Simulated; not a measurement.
# CH4AlGe at 3 levels of theory: results, times and hardware

CH4AlGe (SMILES [CH3][GeH][Al]) has 7 atoms, and is taken here as neutral and with spin multiplicity 2. A run at the CCSD(T)/def2-SVP level (84 basis functions) took 42 s, on 1 thread of an AMD EPYC (Zen 3).

Neighbour distances: Al–Ge 2.52 Å, Ge–C 2.03 Å, Ge–H 1.72 Å, C–H 1.10 Å. Single points, computed with an electronic-structure code. Settings: unrestricted. Hardware for each run: 1 thread of an AMD EPYC (Zen 3).
- PBE0 (def2-TZVPD, 170 functions; also forces): 38 s; energy −2359.48721 hartree, dipole 1.02 D
- MP2 (def2-TZVPP, 177 functions; 15 frozen orbitals): 28 s; energy −2357.92574 hartree, correlation energy −0.47501 hartree
- CCSD(T) (def2-SVP, 84 functions; 15 frozen orbitals): 42 s; energy −2357.51649 hartree, correlation energy −0.46003 hartree

No ratio to PBE0/def2-TZVPD is drawn for MP2/def2-TZVPP or CCSD(T)/def2-SVP, since the runs differ in settings.

The CCSD(T)/def2-SVP run was launched with `dft run input.yaml --threads 1 --pin off --max-ram 2610MiB --events-out events.jsonl --progress --plain --runs-dir runs`.

Each time is the wall time of a single run on a shared host, where other jobs can slow it. The times of the program are those of a development build of December 2026. Unless noted, its times include a search for a lower state from other starts. The results hold for the settings shown, and need not be converged.
